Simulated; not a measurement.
# How long does HSE06 take for Sn36HSe36?

The system is a supercell of composition Sn36HSe36. A run at the HSE06 level (73 atoms, 1×1×1 shifted k mesh) needed 2.9 min, on one NVIDIA H100 GPU and 4 threads of an AMD EPYC 7R13 (Zen 3), building on an earlier run. Every run below took under five minutes.

Cell: 73 atoms, edges of 11.812, 12.624 and 13.676 Å, angles of 90°, 27.94 Å³ per atom. Single points with forces, run with an electronic-structure code. Settings: spin-polarised; total moment held. Each run used one NVIDIA H100 GPU and 4 threads of an AMD EPYC 7R13 (Zen 3).

| Method | Basis | k mesh | Gap (eV) | Largest force (eV/Å) | Net moment (μB) | Wall time | Notes |
| --- | --- | --- | --- | --- | --- | --- | --- |
| PBE | PAW (an earlier set), 420 eV | 2×2×2 shifted | none | 0.060 | 1.00 | 55 s | started from an earlier run; also populations, field gradients and analysis of states |
| r²SCAN | PAW (an earlier set), 500 eV | 1×1×1 shifted | 0.07 | 0.270 | 1.00 | 16 s |  |
| HSE06 | PAW (an earlier set), 420 eV | 1×1×1 shifted | – | 0.394 | – | 2.9 min | started from an earlier run; also populations, field gradients and analysis of states |

No ratio to PBE is drawn for r²SCAN or HSE06, since the runs differ in settings. At one k point in this cell, the results of HSE06 may be off.

Times are wall-clock times, each measured once on a host shared with other jobs, which makes it rough. Other jobs may have used the GPU too. The times of the program are those of a development build of December 2026. With spin, its times can include a search for a lower state. Gaps lie between the cell's highest filled and lowest empty level on the k mesh. The results hold for the settings shown, and need not be converged.
